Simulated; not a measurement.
# The cost of calculations on CH2FOS

CH2FOS (SMILES O=C[SH]F) has 6 atoms, and is taken here as neutral and with spin multiplicity 2. A run at the r²SCAN-D4/def2-SVP level (70 basis functions) needed 3.6 s, on 1 thread of an Arm Neoverse V1. Every run below took under ten seconds.

Neighbour distances include: S–F 1.92 Å, C–S 1.80 Å, C–O 1.19 Å, S–H 1.34 Å. Single points, computed with an electronic-structure code. Settings: unrestricted. Hardware for each run: 1 thread of an Arm Neoverse V1.
- r²SCAN-D4 (def2-SVP, 70 functions; no search from other starts): 3.6 s; energy −612.04971 hartree
- HF (STO-3G, 26 functions): 0.28 s; energy −603.48250 hartree

No cost ratio is given, since the runs differ in settings. ⟨S²⟩ of the unrestricted determinant reaches 0.94, against 0.75 for a pure spin state.

The r²SCAN-D4/def2-SVP run was launched with `dft run input.yaml --threads 1 --pin off --max-ram 2610MiB --events-out events.jsonl --progress --plain --runs-dir runs`.

Times are wall-clock times, each measured once on a host shared with other jobs, which makes it rough. The program was a development build of December 2026, and later builds may differ in speed. Unless noted, its times include a search for a lower state from other starts. Results belong to these settings; their convergence is not shown here.
